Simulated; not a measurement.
What PBE and CCSD(T) cost for Si2H4OClF3

Si2H4OClF3 has 11 atoms, and is taken here as neutral and with spin multiplicity 1. A run at the CCSD(T)/def2-TZVPP level (306 basis functions) took 12 s, on one NVIDIA H100 GPU and 4 threads of an AMD EPYC 7R13 (Zen 3). Every run below took under a minute.

Neighbour distances include: Si–Cl 2.03 Å, Si–F 1.58 to 1.89 Å, Si–O 1.69 to 1.74 Å, Si–H 1.48 Å. The geometry comes from a search for a transition state. Single points, computed with an electronic-structure code.

Method     Basis                       Energy (hartree)  Correlation energy (hartree)  HOMO–LUMO gap (eV)  Wall time  Hardware                                            Notes
LDA        def2-TZVPP (306 functions)  −1410.56504       –                             –                   5.5 s      1 × NVIDIA H100 + 4 threads, AMD EPYC 7R13 (Zen 3)
PBE-D4     def2-TZVPP (306 functions)  −1415.95989       –                             –                   2.3 s      1 × NVIDIA H100 + 4 threads, AMD EPYC 7R13 (Zen 3)
B97M-V     def2-TZVPP (306 functions)  −1416.40901       –                             –                   3.7 s      1 × NVIDIA H100 + 4 threads, AMD EPYC 7R13 (Zen 3)
r²SCAN-D4  def2-TZVPP (306 functions)  −1416.57785       –                             –                   3.0 s      1 × NVIDIA H100 + 4 threads, AMD EPYC 7R13 (Zen 3)
HF         STO-3G (51 functions)       −1396.17552       –                             –                   0.25 s     4 threads, AMD EPYC 7R13 (Zen 3)
B3LYP-D4   def2-TZVPP (306 functions)  −1416.88095       –                             –                   3.6 s      1 × NVIDIA H100 + 4 threads, AMD EPYC 7R13 (Zen 3)
PBE0-D4    def2-TZVPP (306 functions)  −1416.05330       –                             8.57                4.8 s      1 × NVIDIA H100 + 4 threads, AMD EPYC 7R13 (Zen 3)
ωB97M-V    def2-TZVPP (306 functions)  −1416.65713       –                             –                   5.5 s      1 × NVIDIA H100 + 4 threads, AMD EPYC 7R13 (Zen 3)
B2PLYP     def2-TZVPP (306 functions)  −1416.23959       –                             –                   4.6 s      1 × NVIDIA H100 + 4 threads, AMD EPYC 7R13 (Zen 3)  19 frozen orbitals
MP2        def2-QZVPP (558 functions)  −1414.96336       −1.57780                      –                   6.0 s      1 × NVIDIA H100 + 4 threads, AMD EPYC 7R13 (Zen 3)  19 frozen orbitals
RPA@PBE    def2-TZVPP (306 functions)  −1415.48278       −2.24847                      –                   10 s       1 × NVIDIA H100 + 4 threads, AMD EPYC 7R13 (Zen 3)  19 frozen orbitals
CCSD(T)    def2-TZVPP (306 functions)  −1414.86424       −1.52851                      –                   12 s       1 × NVIDIA H100 + 4 threads, AMD EPYC 7R13 (Zen 3)  19 frozen orbitals

No ratio to PBE-D4/def2-TZVPP is drawn for the higher levels, because of different settings or a GPU on a shared host.

The CCSD(T)/def2-TZVPP run was launched with:
    dft run in.yaml --threads 4 --pin off --events-out ev --progress --plain --max-ram 66560MiB --backend cuda --devices 0, --max-vram 37GiB

Each time is the wall time of a single run on a shared host, where other jobs can slow it. Other jobs may have used the GPU too. The times of the program are those of a development build of December 2026. Unless noted, its times include a search for a lower state from other starts. The results hold for the settings shown, and need not be converged.
